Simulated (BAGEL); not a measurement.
# How long does PBE0 take for BN2H3Cl?

BN2H3Cl has 7 atoms, and is taken here with a charge of +1 and with spin multiplicity 1. A run at the PBE0/def2-SVPD level (111 basis functions) finished in 26 s in BAGEL, on 1 thread of an Arm Neoverse V1. Every run below took under a minute.

Neighbour distances: B–Cl 1.80 Å, B–N 1.36 to 1.40 Å, N–H 1.00 Å. Single points, computed with BAGEL 1.2.2. Settings: def2-SVPD (111 functions); density fitting with qzvpp-jkfit. Hardware for each run: 1 thread of an Arm Neoverse V1.

| Method | Energy (hartree) | HOMO–LUMO gap (eV) | Wall time |
| --- | --- | --- | --- |
| HF | −594.21842 | 7.51 | 2.3 s |
| PBE0 | −595.45254 | 1.64 | 26 s |

No cost ratio is given, because of a very short run.

The PBE0 run was launched with `BAGEL_NUM_THREADS=1 BAGEL input.json > input.out`.

Times are wall-clock times, each measured once on a host shared with other jobs, which makes it rough. Results belong to these settings; their convergence is not shown here.
